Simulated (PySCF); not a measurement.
# How long does PBE0 take for CH5AlCl3N?

CH5AlCl3N has 11 atoms, and is taken here as neutral and with spin multiplicity 1. An NMR calculation at the PBE0/pcSseg-1 level (155 basis functions) needed 16 s in PySCF, on 1 thread of an Arm Neoverse V1.

Neighbour distances include: Al–Cl 2.31 to 2.77 Å, C–Cl 1.75 to 1.84 Å, Al–N 2.05 Å, Al–C 2.08 Å. NMR calculations, run with PySCF 2.14.0 (with in-house routines). Settings: density fitting. Each run used 1 thread of an Arm Neoverse V1.

| Method | Basis | Mean C shielding (ppm) | Mean H shielding (ppm) | HOMO–LUMO gap (eV) | Wall time | Notes |
| --- | --- | --- | --- | --- | --- | --- |
| revPBE | pcSseg-1 (155 functions) | 49.5 | 28.75 | 3.96 | 20 s |  |
| B3LYP | 6-31++G** (154 functions) | 70.1 | 28.96 | 5.57 | 17 s | also field gradients |
| PBE0 | pcSseg-1 (155 functions) | 59.8 | 28.66 | 6.23 | 16 s | also field gradients |

No ratio to revPBE/pcSseg-1 is drawn for B3LYP/6-31++G** or PBE0/pcSseg-1, since the runs differ in settings.

Each time is the wall time of a single run on a shared host, where other jobs can slow it. Results belong to these settings; their convergence is not shown here.
